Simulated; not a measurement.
# The cost of calculations on C5H4ClFS

C5H4ClFS (SMILES FCc1cscc1Cl) has 12 atoms, and is taken here as neutral and with spin multiplicity 1. A run at the CCSD(T)/def2-SVP level (140 basis functions) finished in 15 s, on 4 threads of an Intel Xeon Platinum 8375C (Ice Lake).

Neighbour distances include: C–Cl 1.74 Å, C–S 1.73 Å, C–F 1.38 Å, C–C 1.37 to 1.50 Å. Single points, computed with an electronic-structure code. Hardware for each run: 4 threads of an Intel Xeon Platinum 8375C (Ice Lake).
- PBE0 (def2-SVPD, 209 functions; also forces): 6.3 s; energy −1150.08872 hartree, HOMO–LUMO gap 6.26 eV, dipole 0.86 D
- MP2 (def2-TZVPP, 326 functions; 16 frozen orbitals): 9.0 s; energy −1149.65538 hartree, correlation energy −1.40823 hartree
- CCSD(T) (def2-SVP, 140 functions; 16 frozen orbitals): 15 s; energy −1148.80730 hartree, correlation energy −1.19787 hartree

No ratio to PBE0/def2-SVPD is drawn for MP2/def2-TZVPP or CCSD(T)/def2-SVP, since the runs differ in settings.

Another geometry was used too. Neighbour distances include: C–Cl 1.72 Å, C–S 1.72 Å, C–F 1.37 Å, C–C 1.36 to 1.49 Å. Single point, run with an electronic-structure code. Settings: def2-SVP (140 functions); no search from other starts. r²SCAN-D4 took 1.3 s on 4 threads of an Intel Xeon Platinum 8375C (Ice Lake). Result: energy −1150.45954 hartree.

The CCSD(T)/def2-SVP run was launched with `dft run input.yaml --threads 4 --pin off --max-ram 7830MiB --events-out events.jsonl --progress --plain --runs-dir runs`.

Times are wall-clock times, each measured once on a host shared with other jobs, which makes it rough. The times of the program are those of a development build of December 2026. Unless noted, its times include a search for a lower state from other starts. Results belong to these settings; their convergence is not shown here.
